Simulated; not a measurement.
# What r²SCAN and CCSD(T) cost for C5H2ClN

C5H2ClN (SMILES C=C(Cl)C#CC#N) has 9 atoms, and is taken here as neutral and with spin multiplicity 1. A run at the CCSD(T)/def2-SVP level (112 basis functions) finished in 15 s, on 2 threads of an Intel Xeon Platinum 8175M (Skylake).

Neighbour distances: C–Cl 1.76 Å, C–N 1.17 Å, C–C 1.22 to 1.42 Å, C–H 1.09 Å. Single points, run with an electronic-structure code. Each run used 2 threads of an Intel Xeon Platinum 8175M (Skylake).
- MP2 (def2-TZVPP, 256 functions; 11 frozen orbitals): 11 s; energy −705.58361 hartree, correlation energy −1.13636 hartree
- CCSD(T) (def2-SVP, 112 functions; 11 frozen orbitals): 15 s; energy −705.00493 hartree, correlation energy −0.99461 hartree

No cost ratio is given, since the runs differ in settings.

Another geometry was used too. Neighbour distances: C–Cl 1.74 Å, C–N 1.15 Å, C–C 1.21 to 1.40 Å, C–H 1.07 to 1.08 Å. Single point, run with an electronic-structure code. Settings: def2-SVP (112 functions); no search from other starts. r²SCAN-D4 took 2.7 s on 2 threads of an Intel Xeon Platinum 8175M (Skylake). Result: energy −706.07229 hartree.

The CCSD(T)/def2-SVP run was launched with `dft run input.yaml --threads 2 --pin off --max-ram 4350MiB --events-out events.jsonl --progress --plain --runs-dir runs`.

Each time is the wall time of a single run on a host shared with other jobs, which makes it rough. The times of the program are those of a development build of December 2026. Unless noted, its times include a search for a lower state from other starts. The results hold for the settings shown, and need not be converged.
